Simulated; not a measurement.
# What PBE and CCSD(T) cost for Pb3O2

Pb3O2 has 5 atoms, and is taken here as neutral and with spin multiplicity 1. A run at the CCSD(T)/def2-SVP level (106 basis functions) took 14 s, on 4 threads of an Intel Xeon at 2.6 GHz, building on an earlier run.

Neighbour distances: Pb–Pb 3.27 Å, Pb–O 2.14 Å. Single points, run with an electronic-structure code. Settings: no search from other starts; core potential; started from an earlier run. Hardware for each run: 4 threads of an Intel Xeon at 2.6 GHz.

| Method | Basis | Energy (hartree) | Correlation energy (hartree) | HOMO–LUMO gap (eV) | Dipole (D) | Wall time | Notes |
| --- | --- | --- | --- | --- | --- | --- | --- |
| PBE-D4 | def2-TZVP (212 functions) | −729.19594 | – | 0.13 | 0.81 | 2.4 s | also forces |
| r²SCAN-D4 | def2-TZVP (212 functions) | −729.43110 | – | 0.39 | – | 3.4 s |  |
| B3LYP-D4 | def2-TZVP (212 functions) | −729.44724 | – | 1.14 | – | 3.0 s |  |
| PBE0-D4 | def2-TZVP (212 functions) | −729.06648 | – | 1.52 | – | 4.4 s |  |
| r²SCAN0-D4 | def2-TZVP (212 functions) | −729.20850 | – | 1.68 | – | 4.5 s |  |
| B2PLYP | def2-TZVP (212 functions) | −728.46755 | – | – | – | 6.5 s | 14 frozen orbitals |
| MP2 | def2-TZVP (212 functions) | −727.02558 | −1.68526 | – | – | 6.5 s | 14 frozen orbitals |
| CCSD(T) | def2-SVP (106 functions) | −725.83440 | −0.70868 | – | – | 14 s | 14 frozen orbitals |

No ratio to PBE-D4/def2-TZVP is drawn for the higher levels, since the runs differ in settings.

The CCSD(T)/def2-SVP run was launched with `dft run in.yaml --threads 4 --pin off --events-out ev --progress --plain --max-ram 4787MiB`.

Times are wall-clock times, each measured once on a host shared with other jobs, which makes it rough. The program was a development build of December 2026, and later builds may differ in speed. The results hold for the settings shown, and need not be converged.
